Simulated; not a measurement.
# The cost of calculations on C5H8F2Si

C5H8F2Si (SMILES FCC1=CC[SiH](F)C1) has 16 atoms, and is taken here as neutral and with spin multiplicity 1. A run at the CCSD(T)/def2-SVP level (156 basis functions) finished in 14 s, on 4 threads of an Intel Xeon 6975P-C (Granite Rapids).

Neighbour distances include: Si–F 1.65 Å, Si–C 1.89 to 1.90 Å, C–F 1.39 Å, C–C 1.36 to 1.52 Å. Single points, run with an electronic-structure code. Each run used 4 threads of an Intel Xeon 6975P-C (Granite Rapids).
- MP2 (def2-TZVPP, 371 functions; 12 frozen orbitals): 7.2 s; energy −683.47236 hartree, correlation energy −1.43789 hartree
- CCSD(T) (def2-SVP, 156 functions; 12 frozen orbitals): 14 s; energy −682.69982 hartree, correlation energy −1.23675 hartree

No cost ratio is given, since the runs differ in settings.

Another geometry was used too. Neighbour distances include: Si–F 1.62 Å, Si–C 1.90 Å, C–F 1.38 Å, C–C 1.33 to 1.51 Å. Single point, computed with an electronic-structure code. Settings: def2-SVP (156 functions); no search from other starts. r²SCAN-D4 took 1.2 s on 4 threads of an Intel Xeon 6975P-C (Granite Rapids). Result: energy −683.95422 hartree.

The CCSD(T)/def2-SVP run was launched with `dft run input.yaml --threads 4 --pin off --max-ram 7830MiB --events-out events.jsonl --progress --plain --runs-dir runs`.

Times are wall-clock times, each measured once on a shared host, where other jobs can slow it. The program was a development build of December 2026, and later builds may differ in speed. Unless noted, its times include a search for a lower state from other starts. Results belong to these settings; their convergence is not shown here.
